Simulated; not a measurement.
How long does PBE0 take for CH2BSi?

CH2BSi (SMILES BC#[Si+]) has 5 atoms, and is taken here with a charge of +1 and with spin multiplicity 1. A geometry optimisation at the PBE0-D4/def2-TZVP level (111 basis functions) took 19 s, on 2 threads of an Arm Neoverse V2.

Neighbour distances at the start: Si–C 1.81 Å, B–C 1.38 Å, B–H 1.17 Å. Geometry optimisation, computed with an electronic-structure code. Settings: def2-TZVP (111 functions). PBE0-D4 took 19 s on 2 threads of an Arm Neoverse V2. Result: energy −353.09058 hartree.

Neighbour distances at the start: Si–C 1.76 Å, B–C 1.40 Å, B–H 1.15 to 1.17 Å. Geometry optimisation, computed with an electronic-structure code. Settings: def2-SVP (56 functions). PBE-D4 took 10 s on 2 threads of an Arm Neoverse V2. Result: energy −352.88726 hartree.

The PBE0-D4/def2-TZVP run was launched with:
    dft run in.yaml --threads 2 --pin off --events-out ev --progress --plain --max-ram 4352MiB

Each time is the wall time of a single run on a host shared with other jobs, which makes it rough. The program was a development build of December 2026, and later builds may differ in speed. Unless noted, its times include a search for a lower state from other starts. Results belong to these settings; their convergence is not shown here.
